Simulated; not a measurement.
# What r²SCAN and CCSD(T) cost for C4H4BrFO3

C4H4BrFO3 (SMILES O=COC1OCC1(F)Br) has 13 atoms, and is taken here as neutral and with spin multiplicity 1. A run at the CCSD(T)/def2-SVP level (164 basis functions) took 2.1 min, on 4 threads of an Arm Neoverse V1.

Neighbour distances include: C–Br 1.92 Å, C–F 1.34 Å, C–O 1.19 to 1.43 Å, C–C 1.53 to 1.55 Å. Single points, run with an electronic-structure code. Each run used 4 threads of an Arm Neoverse V1.
- MP2 (def2-TZVPP, 352 functions; 17 frozen orbitals): 23 s; energy −3052.24869 hartree, correlation energy −1.85249 hartree
- CCSD(T) (def2-SVP, 164 functions; 17 frozen orbitals): 2.1 min; energy −3051.06557 hartree, correlation energy −1.55966 hartree

No cost ratio is given, since the runs differ in settings.

Another geometry was used too. Neighbour distances include: C–Br 1.93 Å, C–F 1.35 Å, C–O 1.19 to 1.43 Å, C–C 1.53 to 1.54 Å. Single point, run with an electronic-structure code. Settings: def2-SVP (164 functions); no search from other starts. r²SCAN-D4 took 2.8 s on 4 threads of an Arm Neoverse V1. Result: energy −3053.53953 hartree.

The CCSD(T)/def2-SVP run was launched with `dft run input.yaml --threads 4 --pin off --max-ram 7830MiB --events-out events.jsonl --progress --plain --runs-dir runs`.

Times are wall-clock times, each measured once on a host shared with other jobs, which makes it rough. The times of the program are those of a development build of December 2026. Unless noted, its times include a search for a lower state from other starts. The results hold for the settings shown, and need not be converged.
